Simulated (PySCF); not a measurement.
# How long does PBE0 take for C4H4FN2S?

C4H4FN2S has 12 atoms, and is taken here with a charge of −1 and with spin multiplicity 1. An NMR calculation at the PBE0/pcSseg-1 level (163 basis functions) needed 37 s in PySCF, on 1 thread of an Arm Neoverse N1. Every run below took under five minutes.

Neighbour distances include: C–S 2.00 Å, C–F 1.36 Å, N–N 1.41 Å, C–N 1.30 to 1.40 Å. No bond of normal length joins C4H3FN2S and H, which come within 2.20 Å. TDDFT calculation with polarisability, run with PySCF 2.14.0 (with in-house routines). Settings: def2-SVPD (202 functions); density fitting. ωB97X-D (5 singlets and 2 triplets) took 60 s on 1 thread of an Arm Neoverse N1. Result: lowest singlet excitation 1.41 eV, HOMO–LUMO gap 5.35 eV.

The geometry is the same as above. NMR calculation with field gradients and a triplet excitation, run with PySCF 2.14.0 (with in-house routines). Settings: pcSseg-1 (163 functions); density fitting. PBE0 took 37 s on 1 thread of an Arm Neoverse N1. Result: mean C shielding 48.3 ppm, mean H shielding 24.37 ppm, HOMO–LUMO gap 2.05 eV.

Each time is the wall time of a single run on a shared host, where other jobs can slow it. The results hold for the settings shown, and need not be converged.
